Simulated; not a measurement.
# How long does HSE06 take for HfSiO4?

The system is a crystal of composition HfSiO4. A run at the HSE06 level (12 atoms, 4×4×2 k mesh) took 63 s, on one NVIDIA H100 GPU and 2 threads of an AMD EPYC 7R13 (Zen 3).

Cell: 12 atoms, space group P2_1/m, edges of 5.351, 3.580 and 6.809 Å, angles of 90°, 78.3° and 90°, 10.64 Å³ per atom. Single points with forces, stress and bands on a path, run with an electronic-structure code. Settings: no spin polarisation. Each one ran with one NVIDIA H100 GPU and 2 threads of an AMD EPYC 7R13 (Zen 3).

| Method | Basis | k mesh | Gap (eV) | Pressure (GPa) | Largest force (eV/Å) | Wall time | Notes |
| --- | --- | --- | --- | --- | --- | --- | --- |
| PBE | PAW, 420 eV | 6×8×4 | 4.68 | 6.5 | 0.242 | 12 s | also fields on a grid |
| r²SCAN | PAW, 500 eV | 6×8×4 | 5.21 | 0.0 | 0.003 | 13 s |  |
| HSE06 | PAW, 420 eV | 4×4×2 | 6.38 | −0.3 | 0.121 | 63 s |  |
| PBE0 | PAW, 420 eV | 4×4×2 | 7.15 | −0.3 | 0.122 | 68 s | also fields on a grid |

No ratio to PBE is drawn for r²SCAN, HSE06 or PBE0, since the runs differ in settings.

Starting cell: 12 atoms, space group P2_1/m, edges of 5.431, 3.632 and 6.871 Å, angles of 90°, 77.9° and 90°, 11.04 Å³ per atom. Relaxation of cell and atoms, run with an electronic-structure code. Settings: plane waves to 500 eV with PAW; a 4×6×4 k mesh; no spin polarisation. r²SCAN took 52 s on one NVIDIA H100 GPU and 2 threads of an AMD EPYC 7R13 (Zen 3). Result: relaxed volume 10.64 Å³/atom, gap 5.23 eV.

Each time is the wall time of a single run on a host shared with other jobs, which makes it rough. Other jobs may have used the GPU too. The program was a development build of December 2026, and later builds may differ in speed. Gaps are read on the k mesh, which can miss the band edges. Results belong to these settings; their convergence is not shown here.
